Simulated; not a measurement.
The cost of calculations on C2H5BBrN

C2H5BBrN (SMILES NB1CC1Br) has 10 atoms, and is taken here as neutral and with spin multiplicity 1. A run at the CCSD(T)/def2-TZVPP level (242 basis functions) needed 56 s, on 4 threads of an Intel Xeon 6975P-C (Granite Rapids). Every run below took under a minute.

Neighbour distances include: C–Br 1.93 Å, B–N 1.37 Å, C–C 1.54 Å, B–C 1.53 Å. Single points, computed with an electronic-structure code. Each one ran with 4 threads of an Intel Xeon 6975P-C (Granite Rapids).

Method        Basis                       Energy (hartree)  Correlation energy (hartree)  HOMO–LUMO gap (eV)  Dipole (D)  Wall time  Notes
BLYP-D4       def2-TZVPP (242 functions)  −2733.01554       –                             4.11                –           1.4 s
revPBE-D4     def2-TZVPP (242 functions)  −2732.80172       –                             4.11                –           1.2 s
B97M-V        def2-TZVPP (242 functions)  −2732.59026       –                             4.74                –           4.0 s
r²SCAN-D4     def2-TZVPP (242 functions)  −2732.93686       –                             4.57                3.34        2.4 s      also forces
HF            def2-TZVPP (242 functions)  −2730.25829       –                             –                   3.40        11 s       also forces
CAM-B3LYP-D4  def2-TZVPP (242 functions)  −2733.09043       –                             8.82                –           2.1 s
HSE06-D4      def2-TZVPP (242 functions)  −2732.55617       –                             5.52                –           2.0 s
PBE0-D4       def2-TZVPP (242 functions)  −2732.56151       –                             6.30                –           1.8 s
B2PLYP        def2-TZVPP (242 functions)  −2732.51919       –                             –                   –           3.6 s      13 frozen orbitals
MP2           def2-QZVPP (467 functions)  −2731.58958       −1.27484                      –                   –           16 s       13 frozen orbitals
RPA@PBE       def2-TZVPP (242 functions)  −2731.65330       −1.44626                      –                   –           3.1 s      13 frozen orbitals
CCSD(T)       def2-TZVPP (242 functions)  −2731.24292       −0.98463                      –                   –           56 s       13 frozen orbitals

On like hardware and at like settings, B2PLYP/def2-TZVPP took about 2.6 times as long as BLYP-D4/def2-TZVPP, RPA@PBE/def2-TZVPP about 2.3 times and CCSD(T)/def2-TZVPP about 41 times. No ratio to BLYP-D4/def2-TZVPP is drawn for r²SCAN-D4/def2-TZVPP or MP2/def2-QZVPP, since the runs differ in settings.

The CCSD(T)/def2-TZVPP run was launched with:
    dft run in.yaml --threads 4 --pin off --events-out ev --progress --plain --max-ram 10444MiB

Each time is the wall time of a single run on a shared host, where other jobs can slow it. The program was a development build of December 2026, and later builds may differ in speed. Unless noted, its times include a search for a lower state from other starts. The results hold for the settings shown, and need not be converged.
